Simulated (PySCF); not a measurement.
TaO2Br2: results and run times by method

TaO2Br2 has 5 atoms, and is taken here with a charge of −1 and with spin multiplicity 1. A run at the PBE0 level (124 basis functions) needed 8.6 s in PySCF, on 2 threads of an Arm Neoverse V1, building on an earlier run.

Neighbour distances: Ta–Br 2.56 Å, Ta–O 1.77 Å. Single points with forces, run with PySCF 2.14.0. Settings: Ta def2-SVP with ECP60, O def2-SVP, Br def2-SVP (124 functions); density fitting; started from an earlier run. Hardware for each run: 2 threads of an Arm Neoverse V1.

Method  Energy (hartree)  HOMO–LUMO gap (eV)  Wall time
BP86    −5356.05520       3.94                7.4 s
TPSS    −5355.24993       4.12                11 s
HF      −5350.49577       13.22               5.9 s
PBE0    −5354.62045       6.24                8.6 s

No ratio to BP86 is drawn for TPSS or PBE0, because of a start from an earlier run.

The PBE0 run was launched with:
    OMP_NUM_THREADS=2 python run.py

Each time is the wall time of a single run on a shared host, where other jobs can slow it. The results hold for the settings shown, and need not be converged.
